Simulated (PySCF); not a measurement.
# C8H13FO: results and run times by method

C8H13FO (SMILES COC1CC2C(C)C2(F)C1) has 23 atoms, and is taken here as neutral and with spin multiplicity 1. An NMR calculation at the PBE0/6-31G* level (166 basis functions) needed 87 s in PySCF, on 1 thread of an AMD EPYC. Every run below took under five minutes.

Neighbour distances: C–F 1.37 Å, C–O 1.40 to 1.41 Å, C–C 1.50 to 1.54 Å, C–H 1.08 to 1.10 Å. NMR calculation, run with PySCF 2.14.0 (with in-house routines). Settings: 6-31G* (166 functions); density fitting. PBE0 took 87 s on 1 thread of an AMD EPYC. Result: mean C shielding 151.5 ppm, mean H shielding 30.22 ppm, HOMO–LUMO gap 9.50 eV.

Another geometry was used too. Neighbour distances: C–F 1.36 Å, C–O 1.41 to 1.42 Å, C–C 1.49 to 1.56 Å, C–H 1.08 to 1.10 Å. Single point, run with PySCF 2.14.0 (with in-house routines). Settings: 6-31G* (166 functions); density fitting. HF took 12 s on 1 thread of an AMD EPYC. Result: energy −484.75494 hartree, HOMO–LUMO gap 16.17 eV, dipole 2.58 D.

Times are wall-clock times, each measured once on a shared host, where other jobs can slow it. The results hold for the settings shown, and need not be converged.
